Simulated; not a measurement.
# La35YO54: results and run times by method

The system is a supercell of composition La35YO54 with a charge of +1 per cell. A run at the r²SCAN level (90 atoms, 1×1×1 k mesh) needed 91 s, on 8 threads of an Arm Neoverse V1.

Cell: 90 atoms, edges of 11.822, 11.822 and 12.376 Å, angles of 90°, 90° and 120°, 16.64 Å³ per atom. Single points with forces, computed with an electronic-structure code. Settings: a 1×1×1 k mesh; spin-polarised; total moment held.

| Method | Basis | Gap (eV) | Largest force (eV/Å) | Net moment (μB) | Wall time | Hardware | Notes |
| --- | --- | --- | --- | --- | --- | --- | --- |
| PBE | PAW (an earlier set), 420 eV | none | 0.012 | 1.00 | 20 s | 8 threads, Arm Neoverse V1 | started from an earlier run |
| r²SCAN | PAW (an earlier set), 500 eV | none | 0.047 | 1.00 | 91 s | 8 threads, Arm Neoverse V1 |  |
| r²SCAN | PAW (an earlier set), 500 eV | none | 0.047 | 1.00 | 5.0 s | 1 × NVIDIA H100 + 4 threads, AMD EPYC 7R13 (Zen 3) |  |

No ratio to PBE is drawn for r²SCAN (CPU) or r²SCAN (GPU), since the runs differ in hardware or settings.

The r²SCAN (CPU) run was launched with `dft run input.yaml --threads 8 --pin off --max-ram 19783MiB --backend cpu --events-out ev --progress --plain --runs-dir out`.

Times are wall-clock times, each measured once on a shared host, where other jobs can slow it. Other jobs may have used the GPU too. The times of the program are those of a development build of December 2026. With spin, its times can include a search for a lower state. The 1×1×1 mesh is coarse, and a denser one would cost more. The results hold for the settings shown, and need not be converged.
